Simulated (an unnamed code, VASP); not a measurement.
# The cost of calculations on KBaH3

The system is a crystal of composition KBaH3. A relaxation of cell and atoms at the r²SCAN+rVV10 level (10 atoms, 4×4×4 k mesh) finished in 85 min in VASP, with 1 MPI rank on an AMD EPYC 9R14 (Zen 4).

Starting cell: 10 atoms, space group R-3, edges of 6.895 Å, angles of 59.6°, 22.99 Å³ per atom. Relaxation of cell and atoms, run with VASP 6.6.1. Settings: plane waves to 550 eV with PAW (Ba_sv, H, K_sv); a 4×4×4 k mesh; no spin polarisation. r²SCAN+rVV10 took 85 min with 1 MPI rank on an AMD EPYC 9R14 (Zen 4). Result: relaxed volume 23.60 Å³/atom, gap 3.23 eV.

The time of r²SCAN+rVV10 includes a first relaxation with PBE, which took 11 min.

Starting cell: 10 atoms, space group R-3, edges of 7.022 Å, angles of 53°, 20.49 Å³ per atom. Relaxation of cell and atoms, computed with the unnamed code. Further output: fields on a grid. Settings: plane waves to 420 eV with PAW; a 4×4×4 k mesh; no spin polarisation; PBEsol. Result: relaxed volume 22.99 Å³/atom, gap 2.71 eV.

Each step of the r²SCAN+rVV10 run was launched with `mpirun -np 1 vasp_std > vasp.out`.

Each time is the wall time of a single run on a shared host, where other jobs can slow it. The unnamed code was a development build of December 2026. Gaps are read on the k mesh, which can miss the band edges. The results hold for the settings shown, and need not be converged.
